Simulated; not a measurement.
# How long does PBE0 take for Rb2TeO3?

The system is a crystal of composition Rb2TeO3. A run at the PBE0 level (12 atoms, 4×4×2 k mesh) needed 3.0 min, on 4 threads of an Intel Xeon Platinum 8488C (Sapphire Rapids). Every run below took under ten minutes.

Starting cell: 12 atoms, space group C2/m, edges of 6.487, 6.487 and 7.490 Å, angles of 90°, 90° and 59.9°, 22.73 Å³ per atom. Relaxations of cell and atoms, computed with an electronic-structure code. Settings: no spin polarisation.

| Method | Basis | k mesh | Relaxed volume (Å³/atom) | Gap (eV) | Wall time | Hardware |
| --- | --- | --- | --- | --- | --- | --- |
| PBE | PAW, 420 eV | 4×4×4 | 24.78 | 3.63 | 83 s | 4 threads, Intel Xeon 6975P-C (Granite Rapids) |
| r²SCAN | PAW (an earlier set), 500 eV | 4×4×3 | 23.40 | 4.02 | 5.2 min | 4 threads, Intel Xeon Platinum 8488C (Sapphire Rapids) |

No cost ratio is given, since the runs differ in hardware and settings.

Another cell: 12 atoms, space group C2/m, edges of 6.652, 6.652 and 7.507 Å, angles of 93.2°, 93.2° and 57.9°, 23.40 Å³ per atom. Single point with forces, stress, DOS, Bader charges, populations and fields on a grid, computed with an electronic-structure code. Settings: plane waves to 420 eV with PAW (an earlier set); a 4×4×2 k mesh; no spin polarisation. PBE0 took 3.0 min on 4 threads of an Intel Xeon Platinum 8488C (Sapphire Rapids). Result: gap 5.55 eV, pressure −0.1 GPa, largest force 0.613 eV/Å.

The forces show that the atoms are well away from equilibrium.

The PBE0 run was launched with `dft run input.yaml --threads 4 --pin off --max-ram 10240MiB --backend cpu --events-out ev --progress --plain --runs-dir out`.

Times are wall-clock times, each measured once on a shared host, where other jobs can slow it. The program was a development build of December 2026, and later builds may differ in speed. Gaps are read on the k mesh, which can miss the band edges. Results belong to these settings; their convergence is not shown here.
